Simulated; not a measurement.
What PBE and r²SCAN cost for TaPd

The system is a crystal of composition TaPd. A relaxation of cell and atoms at the r²SCAN level (4 atoms, 14×14×8 k mesh) needed 5.0 min, on 1 thread of an Arm Neoverse V1. Every run below took under ten minutes.

Starting cell: 4 atoms, space group P4/nmm, edges of 3.309, 3.309 and 6.114 Å, angles of 90°, 16.74 Å³ per atom. Relaxations of cell and atoms, run with an electronic-structure code. Settings: a 14×14×8 k mesh; no spin polarisation.

Method  Basis        Relaxed volume (Å³/atom)  Gap (eV)  Wall time  Hardware
PBE     PAW, 420 eV  16.72                     none      2.4 min    1 thread, Intel Xeon Platinum 8375C (Ice Lake)
r²SCAN  PAW, 500 eV  16.39                     none      5.0 min    1 thread, Arm Neoverse V1

No cost ratio is given, since the runs differ in hardware and settings.

The r²SCAN run was launched with:
    dft run input.yaml --threads 1 --pin off --max-ram 2560MiB --backend cpu --events-out ev --progress --plain --runs-dir out

Each time is the wall time of a single run on a host shared with other jobs, which makes it rough. The times of the program are those of a development build of December 2026. Results belong to these settings; their convergence is not shown here.
